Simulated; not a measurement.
The cost of calculations on C2H5LiSi

C2H5LiSi (SMILES [Li][Si](=C)C) has 9 atoms, and is taken here as neutral and with spin multiplicity 1. A run at the CCSD(T)/def2-TZVPP level (193 basis functions) needed 42 s, on 2 threads of an Arm Neoverse V1. Every run below took under a minute.

Neighbour distances: Si–C 1.73 to 1.90 Å, Li–Si 2.43 Å, C–H 1.09 Å. Single points, computed with an electronic-structure code. Settings: def2-TZVPP (193 functions). Each run used 2 threads of an Arm Neoverse V1.

Method     Energy (hartree)  Correlation energy (hartree)  HOMO–LUMO gap (eV)  Wall time  Notes
PBE-D4     −375.94886        –                             –                   2.3 s
r²SCAN-D4  −376.14625        –                             –                   4.6 s
B3LYP-D4   −376.27231        –                             –                   2.7 s
PBE0-D4    −375.99045        –                             3.60                2.9 s
ωB97M-V    −376.14966        –                             –                   9.5 s
CCSD(T)    −375.58662        −0.57306                      –                   42 s       7 frozen orbitals

At the same numerical settings on the same kind of machine, r²SCAN-D4 took about 2.0 times as long as PBE-D4, ωB97M-V about 4.2 times and CCSD(T) about 18 times.

The CCSD(T) run was launched with:
    dft run in.yaml --threads 2 --pin off --events-out ev --progress --plain --max-ram 4352MiB

Times are wall-clock times, each measured once on a host shared with other jobs, which makes it rough. The program was a development build of December 2026, and later builds may differ in speed. Unless noted, its times include a search for a lower state from other starts. Results belong to these settings; their convergence is not shown here.
